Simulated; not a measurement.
# What HF and r²SCAN cost for Si3H8

Si3H8 (SMILES [SiH2]=[SiH2].[SiH4]) has 11 atoms, and is taken here as neutral and with spin multiplicity 1. A run at the r²SCAN-D4/def2-SVP level (94 basis functions) took 1.9 s, on 2 threads of an AMD EPYC 7R43 (Zen 3). Every run below took under ten seconds.

Neighbour distances: Si–Si 2.20 Å, Si–H 1.46 to 1.47 Å. No bond of normal length joins Si2H4 and SiH4, which come within 3.18 Å. Single points, computed with an electronic-structure code. Each one ran with 2 threads of an AMD EPYC 7R43 (Zen 3).
- r²SCAN-D4 (def2-SVP, 94 functions; no search from other starts): 1.9 s; energy −872.82536 hartree
- HF (STO-3G, 35 functions): 0.18 s; energy −861.32481 hartree

No ratio is drawn from the two times, since the runs differ in settings.

The r²SCAN-D4/def2-SVP run was launched with `dft run input.yaml --threads 2 --pin off --max-ram 4350MiB --events-out events.jsonl --progress --plain --runs-dir runs`.

Each time is the wall time of a single run on a host shared with other jobs, which makes it rough. The times of the program are those of a development build of December 2026. Unless noted, its times include a search for a lower state from other starts. Results belong to these settings; their convergence is not shown here.
